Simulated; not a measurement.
C8H16O2Ti: results and run times by method

C8H16O2Ti (SMILES CC1=CC(C)=[O+][Ti-]([CH3])([CH3])([CH3])[O]1) has 27 atoms, and is taken here as neutral and with spin multiplicity 1. A run at the CCSD(T)/def2-TZVPP level (598 basis functions) needed 1.7 min, on one NVIDIA H100 GPU and 11 threads of an AMD EPYC 7R13 (Zen 3).

Neighbour distances include: Ti–O 2.01 Å, Ti–C 2.06 to 2.09 Å, C–O 1.27 Å, C–C 1.39 to 1.49 Å. Single points, run with an electronic-structure code. Each one ran with one NVIDIA H100 GPU and 11 threads of an AMD EPYC 7R13 (Zen 3).

Method     Basis                        Energy (hartree)  Correlation energy (hartree)  HOMO–LUMO gap (eV)  Dipole (D)  Wall time  Notes
LDA        def2-TZVPP (598 functions)   −1308.59220       –                             2.57                –           8.0 s
revPBE-D4  def2-TZVPP (598 functions)   −1314.47868       –                             2.72                –           7.0 s
B97M-V     def2-TZVPP (598 functions)   −1314.41088       –                             3.26                –           6.0 s
r²SCAN-D4  def2-TZVPP (598 functions)   −1314.36820       –                             3.09                4.38        6.0 s      also forces
HSE06-D4   def2-TZVPP (598 functions)   −1313.86987       –                             4.11                –           9.5 s
LC-ωPBE    def2-TZVPP (598 functions)   −1314.14803       –                             9.80                –           15 s
PBE0-D4    def2-TZVPP (598 functions)   −1313.90561       –                             4.89                –           6.5 s
B2PLYP     def2-TZVPP (598 functions)   −1314.08048       –                             –                   –           11 s       15 frozen orbitals
MP2        def2-QZVPP (1143 functions)  −1313.06598       −2.41830                      –                   –           13 s       15 frozen orbitals
RPA@PBE    def2-TZVPP (598 functions)   −1314.09688       −3.65936                      –                   –           10 s       15 frozen orbitals
CCSD(T)    def2-TZVPP (598 functions)   −1313.05702       −2.44535                      –                   –           1.7 min    15 frozen orbitals

No ratio to LDA/def2-TZVPP is drawn for the higher levels, because of different settings or a GPU on a shared host.

The CCSD(T)/def2-TZVPP run was launched with:
    dft run in.yaml --threads 11 --pin off --events-out ev --progress --plain --max-ram 174080MiB --backend cuda --devices 0, --max-vram 75GiB

Each time is the wall time of a single run on a shared host, where other jobs can slow it. The times of the program are those of a development build of December 2026. Unless noted, its times include a search for a lower state from other starts. The results hold for the settings shown, and need not be converged.
